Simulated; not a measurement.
# Timings for CuGeSiHCl: PBE0, CCSD(T) and more

CuGeSiHCl has 5 atoms, and is taken here as neutral and with spin multiplicity 2. A run at the CCSD(T)/def2-SVP level (104 basis functions) needed 38 s, on 2 threads of an Intel Xeon Platinum 8488C (Sapphire Rapids).

Neighbour distances include: Ge–Cl 2.50 Å, Ge–Si 2.35 Å, Cu–Si 2.23 Å, Si–Cl 2.26 Å. Single points, computed with an electronic-structure code. Settings: unrestricted. Each one ran with 2 threads of an Intel Xeon Platinum 8488C (Sapphire Rapids).
- PBE0 (def2-TZVPD, 200 functions; also forces): 20 s; energy −4467.04676 hartree, dipole 4.43 D
- MP2 (def2-TZVPP, 210 functions; 24 frozen orbitals): 2.3 min; energy −4464.55899 hartree, correlation energy −1.26521 hartree
- CCSD(T) (def2-SVP, 104 functions; 24 frozen orbitals): 38 s; energy −4463.37515 hartree, correlation energy −0.85225 hartree

No ratio to PBE0/def2-TZVPD is drawn for MP2/def2-TZVPP or CCSD(T)/def2-SVP, since the runs differ in settings. ⟨S²⟩ of the unrestricted determinant reaches 1.52, against 0.75 for a pure spin state.

The CCSD(T)/def2-SVP run was launched with `dft run input.yaml --threads 2 --pin off --max-ram 4350MiB --events-out events.jsonl --progress --plain --runs-dir runs`.

Times are wall-clock times, each measured once on a host shared with other jobs, which makes it rough. The program was a development build of December 2026, and later builds may differ in speed. Unless noted, its times include a search for a lower state from other starts. Results belong to these settings; their convergence is not shown here.
